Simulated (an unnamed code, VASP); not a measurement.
# How long does HSE06 take for MgSiSb2?

The system is a crystal of composition MgSiSb2. A run at the HSE06 level (8 atoms, 4×2×2 k mesh) needed 2.6 min in the unnamed code, on one NVIDIA H100 GPU and 2 threads of an AMD EPYC 7R13 (Zen 3).

Cell: 8 atoms, space group Pmn2_1, edges of 4.386, 8.975 and 6.191 Å, angles of 90°, 30.46 Å³ per atom. Single points with forces and stress, computed with the unnamed code. Settings: no spin polarisation.
- PBE (plane waves to 420 eV with PAW; 6×4×4 mesh; also bands on a path): 37 s on 2 threads of an AMD EPYC 7R13 (Zen 3); no gap, pressure 1.1 GPa, largest force 0.130 eV/Å
- r²SCAN (plane waves to 500 eV with PAW; 6×2×4 mesh): 29 s on 2 threads of an Arm Neoverse V1; no gap, pressure 0.0 GPa, largest force 0.021 eV/Å
- HSE06 (plane waves to 420 eV with PAW; 4×2×2 mesh; also bands on a path): 2.6 min on one NVIDIA H100 GPU and 2 threads of an AMD EPYC 7R13 (Zen 3); gap 0.08 eV, pressure −0.2 GPa, largest force 0.079 eV/Å

No ratio to PBE is drawn for r²SCAN or HSE06, since the runs differ in hardware and settings.

Starting cell: 8 atoms, space group Pmn2_1, edges of 4.320, 7.949 and 6.940 Å, angles of 90°, 29.78 Å³ per atom. Relaxation of cell and atoms, run with VASP 6.6.1. Settings: plane waves to 660 eV with PAW (Mg, Sb, Si); a 6×4×4 k mesh; no spin polarisation; r²SCAN+rVV10. Result: relaxed volume 30.04 Å³/atom, no gap.

r²SCAN+rVV10 includes a first relaxation with PBE.

Each step of the r²SCAN+rVV10 run was launched with `mpirun -np 1 vasp_std > vasp.out`.

Each time is the wall time of a single run on a shared host, where other jobs can slow it. Other jobs may have used the GPU too. The times of the unnamed code are those of a development build of December 2026. Gaps are read on the k mesh, which can miss the band edges. The results hold for the settings shown, and need not be converged.
